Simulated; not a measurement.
# Timings for Al2NH: PBE, CCSDT(Q) and more

Al2NH has 4 atoms, and is taken here with a charge of +1 and with spin multiplicity 2. A run at the CCSDT(Q)/cc-pVTZ level (112 basis functions) finished in 62 s, on one NVIDIA H100 GPU and 2 threads of an AMD EPYC 7R13 (Zen 3).

Neighbour distances: Al–Al 2.75 Å, Al–N 1.64 Å, N–H 1.00 Å. Single points, run with an electronic-structure code.

| Method | Basis | Energy (hartree) | Correlation energy (hartree) | Wall time | Hardware | Notes |
| --- | --- | --- | --- | --- | --- | --- |
| PBE | cc-pVTZ (112 functions) | −539.56720 | – | 22 s | 1 × NVIDIA H100 + 2 threads, AMD EPYC 7R13 (Zen 3) | unrestricted |
| r²SCAN | cc-pVTZ (112 functions) | −539.81394 | – | 27 s | 1 × NVIDIA H100 + 2 threads, AMD EPYC 7R13 (Zen 3) | unrestricted; also forces |
| HF | cc-pVTZ (112 functions) | −538.62613 | – | 20 s | 1 thread, AMD EPYC 7R13 (Zen 3) | unrestricted |
| B3LYP | cc-pVTZ (112 functions) | −539.95150 | – | 20 s | 1 × NVIDIA H100 + 2 threads, AMD EPYC 7R13 (Zen 3) | unrestricted |
| PBE0 | cc-pVTZ (112 functions) | −539.61386 | – | 17 s | 1 × NVIDIA H100 + 2 threads, AMD EPYC 7R13 (Zen 3) | unrestricted; also forces |
| ωB97M-V | cc-pVTZ (112 functions) | −539.86781 | – | 28 s | 1 × NVIDIA H100 + 2 threads, AMD EPYC 7R13 (Zen 3) | unrestricted; also forces |
| PBE-QIDH | cc-pVTZ (112 functions) | −539.42185 | – | 22 s | 1 × NVIDIA H100 + 2 threads, AMD EPYC 7R13 (Zen 3) | 11 frozen orbitals; unrestricted |
| MP2 | cc-pVDZ (55 functions) | −538.79610 | −0.21172 | 23 s | 1 thread, Intel Xeon at 2.5 GHz | 11 frozen orbitals; restricted open-shell; density fitting |
| RPA@PBE | cc-pVTZ (112 functions) | −539.09154 | −0.51779 | 39 s | 1 × NVIDIA H100 + 2 threads, AMD EPYC 7R13 (Zen 3) | 11 frozen orbitals; unrestricted |
| MRCISD+Q(9,9) | cc-pVDZ (55 functions) | −538.84191 | – | 2.0 min | 1 thread, Intel Xeon at 2.5 GHz | frozen core; restricted open-shell |
| CCSD(T) | cc-pVTZ (112 functions) | −538.93005 | −0.30881 | 17 s | 1 × NVIDIA H100 + 2 threads, AMD EPYC 7R13 (Zen 3) | 11 frozen orbitals; restricted open-shell; also forces |
| CCSDT(Q) | cc-pVTZ (112 functions) | −538.93178 | −0.31053 | 62 s | 1 × NVIDIA H100 + 2 threads, AMD EPYC 7R13 (Zen 3) | 11 frozen orbitals; restricted open-shell |

No ratio to PBE/cc-pVTZ is drawn for the higher levels, because of different hardware or settings or searches for a lower state. ⟨S²⟩ of the unrestricted determinant reaches 0.95, against 0.75 for a pure spin state. CCSDT(Q)/cc-pVTZ lies 1.73 millihartree below CCSD(T)/cc-pVTZ.

The CCSDT(Q)/cc-pVTZ run was launched with `dft run in.yaml --threads 2 --pin off --events-out ev --progress --plain --max-ram 23808MiB --backend cuda --devices 0, --max-vram 18GiB`.

Each time is the wall time of a single run on a shared host, where other jobs can slow it. Other jobs may have used the GPU too. The program was a development build of December 2026, and later builds may differ in speed. Unless noted, its times include a search for a lower state from other starts. The results hold for the settings shown, and need not be converged.
